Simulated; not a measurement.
# The cost of calculations on MgB32P32

The system is a supercell of composition MgB32P32 with a charge of +1 per cell. A run at the HSE06 level (65 atoms, 1×1×1 shifted k mesh) finished in 40 s, on one NVIDIA H100 GPU and 2 threads of an AMD EPYC 7R13 (Zen 3). Every run below took under a minute.

Cell: 65 atoms, edges of 9.040 Å, angles of 90°, 11.37 Å³ per atom. Single point with forces, populations, fields on a grid and analysis of states, run with an electronic-structure code. Settings: plane waves to 420 eV with PAW; a 1×1×1 shifted k mesh; spin-polarised; symmetry off. HSE06 took 40 s on one NVIDIA H100 GPU and 2 threads of an AMD EPYC 7R13 (Zen 3). Result: largest force 0.134 eV/Å.

At one k point in this cell, the results of HSE06 may be off.

Starting cell: 65 atoms, edges of 9.040 Å, angles of 90°, 11.37 Å³ per atom. Its atoms' positions may differ from those above. Relaxation of the atoms, run with an electronic-structure code. Further output: populations. Settings: plane waves to 420 eV with PAW; a 1×1×1 shifted k mesh; spin-polarised; symmetry off. PBEsol took 9.3 s on one NVIDIA H100 GPU and 2 threads of an AMD EPYC 7R13 (Zen 3). Result: gap 0.06 eV, net moment 0.98 μB.

The HSE06 run was launched with `dft run in.yaml --threads 2 --pin off --max-ram 20900MiB --runs-dir r --events-out ev --progress --plain --backend cuda --devices 0, --max-vram 18GiB`.

Each time is the wall time of a single run on a host shared with other jobs, which makes it rough. Other jobs may have used the GPU too. The program was a development build of December 2026, and later builds may differ in speed. With spin, its times can include a search for a lower state. Gaps lie between the cell's highest filled and lowest empty level on the k mesh. Results belong to these settings; their convergence is not shown here.
